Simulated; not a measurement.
# Cu63O32 at 3 levels of theory: results, times and hardware

The system is a supercell of composition Cu63O32 with a charge of −1 per cell. A run at the HSE06 level (95 atoms, 1×1×1 k mesh) finished in 41 s, on one NVIDIA H100 GPU and 4 threads of an AMD EPYC 7R13 (Zen 3), building on an earlier run. Every run below took under a minute.

Cell: 95 atoms, edges of 12.159 Å, angles of 60°, 13.38 Å³ per atom. Single points with forces, run with an electronic-structure code. Settings: no spin polarisation. Hardware for each run: one NVIDIA H100 GPU and 4 threads of an AMD EPYC 7R13 (Zen 3).
- PBE (plane waves to 420 eV with PAW (an earlier set); 2×2×2 shifted mesh; started from an earlier run; also populations and analysis of states): 24 s; gap 0.64 eV, largest force 0.032 eV/Å
- r²SCAN (plane waves to 500 eV with PAW (an earlier set); 1×1×1 mesh): 9.7 s; gap 0.72 eV, largest force 0.335 eV/Å
- HSE06 (plane waves to 420 eV with PAW (an earlier set); 1×1×1 mesh; started from an earlier run; also populations and analysis of states): 41 s; gap 1.92 eV, largest force 0.398 eV/Å

No ratio to PBE is drawn for r²SCAN or HSE06, since the runs differ in settings.

Times are wall-clock times, each measured once on a host shared with other jobs, which makes it rough. Other jobs may have used the GPU too. The times of the program are those of a development build of December 2026. Gaps lie between the cell's highest filled and lowest empty level on the k mesh. The results hold for the settings shown, and need not be converged.
